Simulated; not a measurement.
# Timings for C6H12N2O: PBE and PBE0

C6H12N2O has 21 atoms, and is taken here as neutral and with spin multiplicity 3, which need not be its ground state. A run at the PBE0-D4/def2-TZVP level (351 basis functions) finished in 19 s, on 4 threads of an Intel Xeon Platinum 8259CL (Cascade Lake). Every run below took under a minute.

Neighbour distances include: C–O 1.39 Å, C–N 1.40 to 1.45 Å, C–C 1.34 to 1.52 Å, O–H 0.97 Å. Single points, computed with an electronic-structure code. Settings: def2-TZVP (351 functions); unrestricted; no search from other starts. Each one ran with 4 threads of an Intel Xeon Platinum 8259CL (Cascade Lake).
- PBE-D4 (started from an earlier run): 11 s; energy −420.08593 hartree
- PBE0-D4: 19 s; energy −420.12042 hartree

No cost ratio is given, since the runs differ in settings.

The PBE0-D4 run was launched with `dft run in.yaml --threads 4 --pin off --events-out ev --progress --plain --max-ram 8704MiB`.

Each time is the wall time of a single run on a shared host, where other jobs can slow it. The times of the program are those of a development build of December 2026. Results belong to these settings; their convergence is not shown here.
